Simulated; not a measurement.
# Timings for TiHO: PBE, CCSDT(Q) and more

TiHO has 3 atoms, and is taken here as neutral and with spin multiplicity 2. A run at the CCSDT(Q)/def2-SVP level (50 basis functions) finished in 3.4 min, on 1 thread of an Arm Neoverse V1. Every run below took under ten minutes.

Neighbour distances: Ti–O 1.83 Å, O–H 0.96 Å. Single points, run with an electronic-structure code. Settings: def2-SVP (50 functions). Each one ran with 1 thread of an Arm Neoverse V1.

| Method | Energy (hartree) | Correlation energy (hartree) | Wall time | Notes |
| --- | --- | --- | --- | --- |
| PBE | −924.76191 | – | 2.0 min | unrestricted |
| B97M-V | −924.82428 | – | 5.7 min | unrestricted |
| r²SCAN | −924.99714 | – | 2.3 min | unrestricted |
| HF | −923.70391 | – | 13 s | unrestricted |
| HSE06 | −924.77180 | – | 66 s | unrestricted |
| PBE0 | −924.78319 | – | 56 s | unrestricted |
| ωB97M-V | −924.98844 | – | 3.9 min | unrestricted |
| B2PLYP | −924.74686 | – | 89 s | 10 frozen orbitals; unrestricted |
| MP2 | −923.92864 | −0.22570 | 0.57 s | 10 frozen orbitals; unrestricted; no search from other starts |
| RPA@PBE | −924.07603 | −0.44655 | 2.7 min | 10 frozen orbitals; unrestricted |
| CCSD(T) | −923.95631 | −0.28628 | 44 s | 10 frozen orbitals; restricted open-shell |
| CCSDT(Q) | −923.95892 | −0.28889 | 3.4 min | 10 frozen orbitals; restricted open-shell |

No ratio to PBE is drawn for the higher levels, because of different settings or searches for a lower state. ⟨S²⟩ of the unrestricted determinant reaches 1.74, against 0.75 for a pure spin state. CCSDT(Q) lies 2.61 millihartree below CCSD(T). The T1 diagnostic reaches 0.071, so coupled cluster is less dependable here than usual.

The CCSDT(Q) run was launched with `dft run in.yaml --threads 1 --pin off --events-out ev --progress --plain --max-ram 2393MiB`.

Each time is the wall time of a single run on a host shared with other jobs, which makes it rough. The times of the program are those of a development build of December 2026. Unless noted, its times include a search for a lower state from other starts. The results hold for the settings shown, and need not be converged.
